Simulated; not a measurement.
# The cost of calculations on Au3H4

Au3H4 has 7 atoms, and is taken here with a charge of −1 and with spin multiplicity 1. A run at the CCSD(T)/def2-SVPD level (137 basis functions) finished in 92 s, on 4 threads of an Arm Neoverse V1, building on an earlier run. Every run below took under five minutes.

Neighbour distances: Au–Au 2.84 Å, Au–H 1.60 to 1.83 Å. Single points, run with an electronic-structure code. Settings: no search from other starts; core potential; started from an earlier run. Hardware for each run: 4 threads of an Arm Neoverse V1.

| Method | Basis | Energy (hartree) | Correlation energy (hartree) | HOMO–LUMO gap (eV) | Wall time | Notes |
| --- | --- | --- | --- | --- | --- | --- |
| PBE-D4 | def2-TZVPD (165 functions) | −409.88847 | – | 3.85 | 2.1 s |  |
| r²SCAN-D4 | def2-TZVPD (165 functions) | −409.94545 | – | 4.28 | 4.7 s |  |
| B3LYP-D4 | def2-TZVPD (165 functions) | −409.92572 | – | 5.09 | 2.8 s |  |
| HSE06-D4 | def2-TZVPD (165 functions) | −409.73844 | – | 4.73 | 2.8 s |  |
| PBE0-D4 | def2-TZVPD (165 functions) | −409.74113 | – | 5.46 | 2.7 s |  |
| PBE-QIDH | def2-TZVPD (165 functions) | −409.17612 | – | – | 5.5 s | no frozen orbitals |
| MP2 | def2-TZVPD (165 functions) | −408.21292 | −1.44951 | – | 2.1 s | no frozen orbitals |
| RPA@PBE | def2-TZVPD (165 functions) | −408.55598 | −1.87066 | – | 5.5 s | no frozen orbitals |
| CCSD(T) | def2-SVPD (137 functions) | −407.95233 | −1.21670 | – | 92 s | no frozen orbitals |

No ratio to PBE-D4/def2-TZVPD is drawn for the higher levels, because of different settings or a start from an earlier run.

The CCSD(T)/def2-SVPD run was launched with `dft run in.yaml --threads 4 --pin off --events-out ev --progress --plain --max-ram 3916MiB`.

Times are wall-clock times, each measured once on a shared host, where other jobs can slow it. The program was a development build of December 2026, and later builds may differ in speed. The results hold for the settings shown, and need not be converged.
